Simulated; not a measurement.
# C2H5BrLiSi at 2 levels of theory: results, times and hardware

C2H5BrLiSi has 10 atoms, and is taken here as neutral and with spin multiplicity 2. A run at the r²SCAN-D4/def2-SVP level (112 basis functions) finished in 7.8 s, on 2 threads of an Intel Xeon at 2.5 GHz (Skylake/Cascade Lake).

Neighbour distances include: Li–Br 2.27 Å, Si–C 1.82 Å, C–C 1.37 Å, Li–C 2.25 to 2.55 Å. Single points, run with an electronic-structure code. Settings: unrestricted. Hardware for each run: 2 threads of an Intel Xeon at 2.5 GHz (Skylake/Cascade Lake).
- r²SCAN-D4 (def2-SVP, 112 functions; no search from other starts): 7.8 s; energy −2949.84860 hartree
- HF (STO-3G, 47 functions): 2.0 s; energy −2915.33338 hartree

No cost ratio is given, since the runs differ in settings. ⟨S²⟩ of the unrestricted determinant reaches 0.95, against 0.75 for a pure spin state.

The r²SCAN-D4/def2-SVP run was launched with `dft run input.yaml --threads 2 --pin off --max-ram 4350MiB --events-out events.jsonl --progress --plain --runs-dir runs`.

Each time is the wall time of a single run on a host shared with other jobs, which makes it rough. The program was a development build of December 2026, and later builds may differ in speed. Unless noted, its times include a search for a lower state from other starts. The results hold for the settings shown, and need not be converged.
